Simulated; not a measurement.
# Timings for CuBN2H: r²SCAN, CCSD(T) and more

CuBN2H (SMILES [N]=N[BH][Cu]) has 5 atoms, and is taken here as neutral and with spin multiplicity 2. A run at the CCSD(T)/def2-SVP level (78 basis functions) finished in 40 s, on 1 thread of an Arm Neoverse V1. Every run below took under a minute.

Neighbour distances: Cu–B 1.95 Å, N–N 1.14 Å, B–N 1.40 Å, B–H 1.21 Å. Single points, computed with an electronic-structure code. Settings: unrestricted. Hardware for each run: 1 thread of an Arm Neoverse V1.

| Method | Basis | Energy (hartree) | Correlation energy (hartree) | Dipole (D) | Wall time | Notes |
| --- | --- | --- | --- | --- | --- | --- |
| PBE0 | def2-TZVPD (168 functions) | −1775.08259 | – | 3.07 | 14 s | also forces |
| MP2 | def2-TZVPP (171 functions) | −1774.42849 | −1.32988 | – | 36 s | 8 frozen orbitals |
| CCSD(T) | def2-SVP (78 functions) | −1773.49818 | −0.78916 | – | 40 s | 8 frozen orbitals |

No ratio to PBE0/def2-TZVPD is drawn for MP2/def2-TZVPP or CCSD(T)/def2-SVP, since the runs differ in settings. ⟨S²⟩ of the unrestricted determinant reaches 0.93, against 0.75 for a pure spin state.

Another geometry was used too. Neighbour distances: Cu–B 1.97 Å, N–N 1.15 Å, B–N 1.35 Å, B–H 1.18 Å. Single point, computed with an electronic-structure code. Settings: def2-SVP (78 functions); unrestricted; no search from other starts. r²SCAN-D4 took 5.4 s on 1 thread of an Arm Neoverse V1. Result: energy −1774.99844 hartree.

The CCSD(T)/def2-SVP run was launched with `dft run input.yaml --threads 1 --pin off --max-ram 2610MiB --events-out events.jsonl --progress --plain --runs-dir runs`.

Each time is the wall time of a single run on a host shared with other jobs, which makes it rough. The program was a development build of December 2026, and later builds may differ in speed. Unless noted, its times include a search for a lower state from other starts. The results hold for the settings shown, and need not be converged.
